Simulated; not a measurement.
# Timings for AlN: PBE and HSE06

The system is a periodic cell of composition AlN. A run at the HSE06 level (96 atoms, 1×1×1 k mesh) needed 63 s, on one NVIDIA H100 GPU and 2 threads of an AMD EPYC 7R13 (Zen 3). Every run below took under five minutes.

Cell: 96 atoms, space group P1, edges of 9.351, 10.797 and 9.977 Å, angles of 90°, 10.49 Å³ per atom. Single points with forces, populations and analysis of states, computed with an electronic-structure code. Settings: plane waves to 420 eV with PAW; a 1×1×1 k mesh; no spin polarisation. Each one ran with one NVIDIA H100 GPU and 2 threads of an AMD EPYC 7R13 (Zen 3).
- PBE: 10 s; gap 4.00 eV, largest force 2.102 eV/Å
- HSE06: 63 s; gap 5.36 eV, largest force 2.154 eV/Å

No ratio is drawn from the two times, because of a GPU on a shared host. From PBE to HSE06 the gap goes from 4.00 to 5.36 eV. The forces show that the atoms are well away from equilibrium.

The HSE06 run was launched with `dft run in.yaml --threads 2 --pin off --max-ram 30400MiB --runs-dir r --events-out ev --progress --plain --backend cuda --devices 0, --max-vram 18GiB`.

Each time is the wall time of a single run on a host shared with other jobs, which makes it rough. Other jobs may have used the GPU too. The times of the program are those of a development build of December 2026. Gaps are read on the k mesh, which can miss the band edges. The results hold for the settings shown, and need not be converged.
